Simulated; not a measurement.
# GeSi2NH6F at 11 levels of theory: results, times and hardware

GeSi2NH6F (SMILES [F][Ge][N]([SiH3])[SiH3]) has 11 atoms, and is taken here as neutral and with spin multiplicity 1. A run at the CCSD(T)/def2-TZVPP level (278 basis functions) finished in 3.5 min, on 8 threads of an Arm Neoverse V1. Every run below took under five minutes.

Neighbour distances: Ge–F 1.77 Å, Ge–N 1.84 Å, Si–N 1.74 to 1.75 Å, Si–H 1.48 to 1.49 Å. Single points, run with an electronic-structure code. Each run used 8 threads of an Arm Neoverse V1.

| Method | Basis | Energy (hartree) | Correlation energy (hartree) | HOMO–LUMO gap (eV) | Dipole (D) | Wall time | Notes |
| --- | --- | --- | --- | --- | --- | --- | --- |
| BLYP-D4 | def2-TZVPP (278 functions) | −2814.42604 | – | 3.92 | – | 1.9 s |  |
| revPBE-D4 | def2-TZVPP (278 functions) | −2814.06599 | – | 3.95 | – | 1.8 s |  |
| B97M-V | def2-TZVPP (278 functions) | −2813.79264 | – | 4.31 | – | 7.5 s |  |
| r²SCAN-D4 | def2-TZVPP (278 functions) | −2814.24311 | – | 4.26 | 1.51 | 4.4 s | also forces |
| HSE06-D4 | def2-TZVPP (278 functions) | −2813.69173 | – | 5.07 | – | 3.3 s |  |
| PBE0-D4 | def2-TZVPP (278 functions) | −2813.71212 | – | 5.85 | – | 3.0 s |  |
| r²SCANh-D4 | def2-TZVPP (278 functions) | −2814.22280 | – | 4.99 | – | 5.0 s |  |
| B2PLYP | def2-TZVPP (278 functions) | −2813.67332 | – | – | – | 5.5 s | 21 frozen orbitals |
| MP2 | def2-QZVPP (523 functions) | −2812.14331 | −1.26591 | – | – | 20 s | 21 frozen orbitals |
| RPA@PBE | def2-TZVPP (278 functions) | −2812.27502 | −1.55841 | – | – | 4.5 s | 21 frozen orbitals |
| CCSD(T) | def2-TZVPP (278 functions) | −2811.82920 | −1.02016 | – | – | 3.5 min | 21 frozen orbitals |

At the same numerical settings on the same kind of machine, B2PLYP/def2-TZVPP took about 2.9 times as long as BLYP-D4/def2-TZVPP, RPA@PBE/def2-TZVPP about 2.3 times and CCSD(T)/def2-TZVPP about 110 times. No ratio to BLYP-D4/def2-TZVPP is drawn for r²SCAN-D4/def2-TZVPP or MP2/def2-QZVPP, since the runs differ in settings.

The CCSD(T)/def2-TZVPP run was launched with `dft run in.yaml --threads 8 --pin off --events-out ev --progress --plain --max-ram 18278MiB`.

Each time is the wall time of a single run on a host shared with other jobs, which makes it rough. The program was a development build of December 2026, and later builds may differ in speed. Unless noted, its times include a search for a lower state from other starts. Results belong to these settings; their convergence is not shown here.
